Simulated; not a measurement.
# NiH8O4 at 9 levels of theory: results, times and hardware

NiH8O4 has 13 atoms, and is taken here with a charge of +2 and with spin multiplicity 1. A run at the CCSD(T)/def2-SVP level (127 basis functions) finished in 29 s, on 4 threads of an Intel Xeon Platinum 8259CL (Cascade Lake), building on an earlier run. Every run below took under a minute.

Neighbour distances: Ni–O 1.89 to 1.91 Å, O–H 0.98 to 0.99 Å. Single points, run with an electronic-structure code. Settings: no search from other starts; started from an earlier run. Each run used 4 threads of an Intel Xeon Platinum 8259CL (Cascade Lake).

| Method | Basis | Energy (hartree) | Correlation energy (hartree) | HOMO–LUMO gap (eV) | Wall time | Notes |
| --- | --- | --- | --- | --- | --- | --- |
| LDA | def2-TZVP (217 functions) | −1808.75826 | – | 0.64 | 1.6 s |  |
| PBE-D4 | def2-TZVP (217 functions) | −1813.04613 | – | 0.75 | 2.9 s |  |
| r²SCAN-D4 | def2-TZVP (217 functions) | −1813.44303 | – | 1.27 | 4.8 s |  |
| HF | def2-TZVP (217 functions) | −1810.54835 | – | 17.99 | 7.0 s |  |
| B3LYP-D4 | def2-TZVP (217 functions) | −1813.65877 | – | 4.40 | 3.6 s |  |
| HSE06-D4 | def2-TZVP (217 functions) | −1813.02044 | – | 4.45 | 4.3 s |  |
| PBE0-D4 | def2-TZVP (217 functions) | −1813.03902 | – | 5.27 | 3.8 s |  |
| MP2 | def2-TZVP (217 functions) | −1812.11452 | −1.56617 | – | 7.5 s | 9 frozen orbitals |
| CCSD(T) | def2-SVP (127 functions) | −1811.19151 | −1.20790 | – | 29 s | 9 frozen orbitals |

No ratio to PBE-D4/def2-TZVP is drawn for the higher levels, because of different settings or a start from an earlier run.

The CCSD(T)/def2-SVP run was launched with `dft run in.yaml --threads 4 --pin off --events-out ev --progress --plain --max-ram 8704MiB`.

Times are wall-clock times, each measured once on a host shared with other jobs, which makes it rough. The times of the program are those of a development build of December 2026. Results belong to these settings; their convergence is not shown here.
